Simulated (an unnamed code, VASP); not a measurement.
# How long does HSE06 take for Si25O48?

The system is a supercell of composition Si25O48 with a charge of +4 per cell. A run at the HSE06 level (73 atoms, 1×1×1 shifted k mesh) needed 17 s in the unnamed code, on one NVIDIA GB300 GPU and 8 threads of an Arm Neoverse V2.

Cell: 73 atoms, edges of 9.902, 9.902 and 10.886 Å, angles of 90°, 90° and 120°, 12.66 Å³ per atom. Single point with forces, populations and analysis of states, run with the unnamed code. Settings: plane waves to 420 eV with PAW; a 1×1×1 shifted k mesh; no spin polarisation; symmetry off. HSE06 took 17 s on one NVIDIA GB300 GPU and 8 threads of an Arm Neoverse V2. Result: gap 6.08 eV, largest force 0.372 eV/Å.

The cell is the same as above. Single point with forces and stress, run with VASP 6.6.1. Settings: plane waves to 520 eV with PAW (O, Si); a 1×1×1 shifted k mesh; no spin polarisation; symmetry off; PBEsol. Result: largest force 0.105 eV/Å.

The HSE06 run was launched with `dft run in.yaml --threads 8 --pin off --max-ram 118750MiB --runs-dir r --events-out ev --progress --plain --backend cuda --devices 0,`.

Times are wall-clock times, each measured once on a shared host, where other jobs can slow it. Other jobs may have used the GPU too. The times of the unnamed code are those of a development build of December 2026. Gaps lie between the cell's highest filled and lowest empty level on the k mesh. The 1×1×1 mesh is coarse, and a denser one would cost more. The results hold for the settings shown, and need not be converged.
